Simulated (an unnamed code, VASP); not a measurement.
The cost of calculations on LiCNO

The system is a crystal of composition LiCNO. A run at the G₀W₀@PBE level (4 atoms, 6×6×6 k mesh) took 8.0 min in the unnamed code, on 2 threads of an Arm Neoverse V1.

Cell: 4 atoms, space group R3m, edges of 5.103 Å, angles of 37°, 10.76 Å³ per atom. Single points, computed with the unnamed code. Settings: no spin polarisation.

Method      Basis                                k mesh    Gap (eV)  Pressure (GPa)  Largest force (eV/Å)  Correlation energy (eV/atom)  Wall time  Hardware                                            Notes
PBE         PAW, 420 eV                          10×10×10  4.90      3.8             0.815                 –                             4.7 s      2 threads, Arm Neoverse V1                          also forces, stress and bands on a path
r²SCAN      PAW, 500 eV                          6×6×6     5.35      0.0             0.002                 –                             3.1 s      4 threads, Arm Neoverse N1                          also forces and stress
HSE06       PAW, 420 eV                          6×6×6     6.33      −0.6            0.602                 –                             2.4 min    2 threads, Arm Neoverse N1                          also forces, stress and bands on a path
PBE0        PAW, 420 eV                          6×6×6     7.09      −0.7            0.626                 –                             2.3 min    2 threads, Arm Neoverse N1                          also forces, stress and bands on a path
RPA@PBE     norm-conserving potentials, 1240 eV  4×4×4     –         –               –                     −7.554                        8.0 min    1 × NVIDIA H100 + 2 threads, AMD EPYC 7R13 (Zen 3)  response to 343 eV, extrapolated
G₀W₀@HSE06  PAW, 420 eV                          6×6×6     8.29      –               –                     –                             11 min     2 threads, Arm Neoverse V1                          161 empty bands; screening to 140 eV; contour deformation
G₀W₀@LDA    PAW, 420 eV                          6×6×6     7.58      –               –                     –                             8.1 min    2 threads, Arm Neoverse V1                          161 empty bands; screening to 140 eV; contour deformation
G₀W₀@PBE    PAW, 420 eV                          6×6×6     7.70      –               –                     –                             8.0 min    2 threads, Arm Neoverse V1                          161 empty bands; screening to 140 eV; contour deformation

No ratio to PBE is drawn for the higher levels, since the runs differ in hardware or settings. The 8.29 eV of G₀W₀@HSE06 is a quasiparticle gap; its starting point has 6.33 eV.

The starting cell is the same as above. Relaxation of cell and atoms, run with the unnamed code. Settings: plane waves to 420 eV with PAW; a 6×6×6 k mesh; no spin polarisation. HSE06 took 10 min on 2 threads of an Arm Neoverse N1. Result: relaxed volume 11.04 Å³/atom, gap 6.34 eV.

The cell is the same as at the start above. Single points, computed with VASP 6.6.1. Settings: no spin polarisation.

Method       Basis                                  k mesh    Gap (eV)  Pressure (GPa)  Largest force (eV/Å)  Notes
r²SCAN       PAW (C, Li_sv, N, O), 520 eV           10×10×10  5.37      –               0.539                 also forces and stress
PBE0         PAW (C, Li_sv, N, O), 650 eV           6×6×6     7.08      0.0             0.390                 also forces and stress
G₀W₀@r²SCAN  PAW (C_GW, Li_GW, N_GW, O_GW), 500 eV  6×6×6     7.98      –               –                     169 bands; screening to 140 eV; PRECFOCK = Fast

The 7.98 eV of G₀W₀@r²SCAN is a quasiparticle gap; its starting point has 5.35 eV.

Starting cell: 4 atoms, space group R3m, edges of 5.160 Å, angles of 37.4°, 11.38 Å³ per atom. Relaxations of cell and atoms, computed with the unnamed code. Settings: an 8×8×8 k mesh; no spin polarisation. Each run used 2 threads of an Arm Neoverse N1.

Method  Basis        Relaxed volume (Å³/atom)  Gap (eV)  Wall time  Notes
PBEsol  PAW, 420 eV  10.77                     4.69      33 s
r²SCAN  PAW, 500 eV  10.76                     5.35      62 s       also fields on a grid

No cost ratio is given, since the runs differ in settings.

The G₀W₀@PBE run was launched with:
    dft run input.yaml --threads 2 --pin off --max-ram 3686MiB --backend cpu --events-out ev --progress --plain --runs-dir out

Each time is the wall time of a single run on a shared host, where other jobs can slow it. Other jobs may have used the GPU too. The unnamed code was a development build of December 2026, and later builds may differ in speed. Gaps are read on the k mesh, which can miss the band edges. Results belong to these settings; their convergence is not shown here.
